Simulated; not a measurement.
# The cost of calculations on C3H7FO2

C3H7FO2 (SMILES CCC(O)(O)F) has 13 atoms, and is taken here as neutral and with spin multiplicity 1. A run at the CCSD(T)/def2-TZVPP level (284 basis functions) finished in 11 s, on one NVIDIA H100 GPU and 2 threads of an AMD EPYC 7R13 (Zen 3). Every run below took under a minute.

Neighbour distances include: C–F 1.37 Å, C–O 1.37 to 1.39 Å, C–C 1.51 to 1.52 Å, O–H 0.96 Å. Single points, computed with an electronic-structure code. Hardware for each run: one NVIDIA H100 GPU and 2 threads of an AMD EPYC 7R13 (Zen 3).

| Method | Basis | Energy (hartree) | Correlation energy (hartree) | HOMO–LUMO gap (eV) | Dipole (D) | Wall time | Notes |
| --- | --- | --- | --- | --- | --- | --- | --- |
| PBE-D4 | def2-TZVPP (284 functions) | −368.59560 | – | 6.89 | 1.95 | 3.7 s | also forces |
| r²SCAN-D4 | def2-TZVPP (284 functions) | −368.81898 | – | 8.04 | 2.01 | 4.4 s | also forces |
| B3LYP-D4 | def2-TZVPP (284 functions) | −369.01844 | – | 8.88 | 2.04 | 3.5 s | also forces |
| PBE0-D4 | def2-TZVPP (284 functions) | −368.61223 | – | 9.53 | – | 3.8 s |  |
| ωB97X-V | def2-TZVPP (284 functions) | −368.88726 | – | 13.93 | – | 5.5 s |  |
| B2PLYP | def2-TZVPP (284 functions) | −368.74071 | – | – | – | 5.0 s | 6 frozen orbitals |
| MP2 | def2-QZVPP (552 functions) | −368.37735 | −1.33979 | – | – | 6.5 s | 6 frozen orbitals |
| CCSD(T) | def2-TZVPP (284 functions) | −368.34217 | −1.32110 | – | – | 11 s | 6 frozen orbitals |

No ratio to PBE-D4/def2-TZVPP is drawn for the higher levels, because of different settings or a GPU on a shared host. A busy host probably lengthened these runs.

The CCSD(T)/def2-TZVPP run was launched with `dft run in.yaml --threads 2 --pin off --events-out ev --progress --plain --max-ram 22528MiB --backend cuda --devices 0, --max-vram 18GiB`.

Times are wall-clock times, each measured once on a shared host, where other jobs can slow it. Other jobs may have used the GPU too. The program was a development build of December 2026, and later builds may differ in speed. Unless noted, its times include a search for a lower state from other starts. The results hold for the settings shown, and need not be converged.
